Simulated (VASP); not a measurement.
# The cost of calculations on Sn2Bi2O

The system is a crystal of composition Sn2Bi2O. A run at the r²SCAN level (10 atoms, 8×8×2 k mesh) took 62 min in VASP, with 1 MPI rank on an Intel Xeon (Emerald Rapids).

Cell: 10 atoms, space group P4/nmm, edges of 3.935, 3.935 and 20.189 Å, angles of 90°, 31.26 Å³ per atom. Single points with forces and stress, computed with VASP 6.6.1. Settings: an 8×8×2 k mesh; no spin polarisation.

| Method | Basis | Gap (eV) | Pressure (GPa) | Largest force (eV/Å) | Wall time | Hardware |
| --- | --- | --- | --- | --- | --- | --- |
| PBE | PAW (Bi_d, O, Sn_d), 600 eV | none | 0.0 | 0.066 | 13 min | 1 MPI rank, Intel Xeon |
| r²SCAN | PAW (Bi_d, O, Sn_d), 660 eV | none | −1.5 | 0.377 | 62 min | 1 MPI rank, Intel Xeon (Emerald Rapids) |

No cost ratio is given, since the runs differ in hardware and settings. The time of r²SCAN includes a first step with PBE, which took 17 min.

Each step of the r²SCAN run was launched with `mpirun -np 1 vasp_std > vasp.out`.

Times are wall-clock times, each measured once on a shared host, where other jobs can slow it. Results belong to these settings; their convergence is not shown here.
